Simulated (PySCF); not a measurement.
# How long does G₀W₀@PBE0 take for CH4GeO2?

The system is CH4GeO2 in a periodic box. A run at the G₀W₀@PBE0 level (8 atoms, 1×1×1 k mesh) finished in 2.0 min in PySCF, on 2 threads of an Arm Neoverse V1, building on an earlier run. Every run below took under five minutes.

Cell: 8 atoms, edges of 14.000, 12.000 and 12.000 Å, angles of 90°. Single points, run with PySCF 2.14.0. Settings: Gaussian basis pob-tzvp-rev2 (all-electron); a 1×1×1 k mesh; no spin polarisation; integrals read from an earlier run. Each one ran with 2 threads of an Arm Neoverse V1.
- RPA@PBE (12 frozen bands; time includes a second solve with a finite-size correction): 90 s; correlation energy −4.041 eV/atom
- G₀W₀@PBE0 (12 frozen bands): 2.0 min; gap 13.02 eV

No ratio is drawn from the two times, because of a start from an earlier run. The 13.02 eV of G₀W₀@PBE0 is a quasiparticle gap; its starting point has 8.52 eV.

The G₀W₀@PBE0 run was launched with `OMP_NUM_THREADS=2 python -u run.py > log`.

Each time is the wall time of a single run on a shared host, where other jobs can slow it. Gaps lie between the cell's highest filled and lowest empty level on the k mesh. Results belong to these settings; their convergence is not shown here.
